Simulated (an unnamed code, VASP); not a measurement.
# Zn6Al14N14O6 at 2 levels of theory: results, times and hardware

The system is an interface cell of composition Zn6Al14N14O6. A run at the HSE06 level (40 atoms, 3×4×1 k mesh) finished in 16 s in the unnamed code, on one NVIDIA GB200 GPU and 8 threads of an Arm Neoverse V2.

Cell: 40 atoms, edges of 5.169, 3.230 and 26.833 Å, angles of 90°. Single point with forces, populations and analysis of states, run with the unnamed code. Settings: plane waves to 420 eV with PAW; a 3×4×1 k mesh; no spin polarisation. HSE06 took 16 s on one NVIDIA GB200 GPU and 8 threads of an Arm Neoverse V2. Result: gap 3.00 eV, largest force 0.241 eV/Å.

The cell is the same as above. Single point with forces and stress, computed with VASP 6.6.1. Settings: plane waves to 520 eV with PAW (Al, N, O, Zn); a 4×6×1 k mesh; no spin polarisation. PBEsol result: gap 1.61 eV, largest force 0.048 eV/Å.

The HSE06 run was launched with `dft run in.yaml --threads 8 --pin off --max-ram 118750MiB --runs-dir r --events-out ev --progress --plain --backend cuda --devices 0, --max-vram 170GiB`.

Times are wall-clock times, each measured once on a shared host, where other jobs can slow it. Other jobs may have used the GPU too. The times of the unnamed code are those of a development build of December 2026. Gaps lie between the cell's highest filled and lowest empty level on the k mesh. Results belong to these settings; their convergence is not shown here.
